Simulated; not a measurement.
# Timings for Si3NH9S: r²SCAN, CCSD(T) and more

Si3NH9S (SMILES N[SiH]([SiH3])[SiH2]S) has 14 atoms, and is taken here as neutral and with spin multiplicity 1. A run at the CCSD(T)/def2-SVP level (131 basis functions) took 37 s, on 2 threads of an Intel Xeon at 2.5 GHz (Skylake/Cascade Lake).

Neighbour distances include: Si–S 2.17 Å, Si–Si 2.35 Å, Si–N 1.76 Å, S–H 1.36 Å. Single points, run with an electronic-structure code. Each run used 2 threads of an Intel Xeon at 2.5 GHz (Skylake/Cascade Lake).
- MP2 (def2-TZVPP, 325 functions; 21 frozen orbitals): 44 s; energy −1324.90984 hartree, correlation energy −0.77378 hartree
- CCSD(T) (def2-SVP, 131 functions; 21 frozen orbitals): 37 s; energy −1324.32765 hartree, correlation energy −0.70847 hartree

No ratio is drawn from the two times, since the runs differ in settings.

Another geometry was used too. Neighbour distances include: Si–S 2.17 Å, Si–Si 2.32 to 2.33 Å, Si–N 1.74 Å, S–H 1.33 Å. Single point, computed with an electronic-structure code. Settings: def2-SVP (131 functions); no search from other starts. r²SCAN-D4 took 9.7 s on 2 threads of an Intel Xeon at 2.5 GHz (Skylake/Cascade Lake). Result: energy −1326.29238 hartree, HOMO–LUMO gap 4.68 eV.

The CCSD(T)/def2-SVP run was launched with `dft run input.yaml --threads 2 --pin off --max-ram 5220MiB --events-out events.jsonl --progress --plain --runs-dir runs`.

Times are wall-clock times, each measured once on a host shared with other jobs, which makes it rough. The times of the program are those of a development build of December 2026. Unless noted, its times include a search for a lower state from other starts. The results hold for the settings shown, and need not be converged.
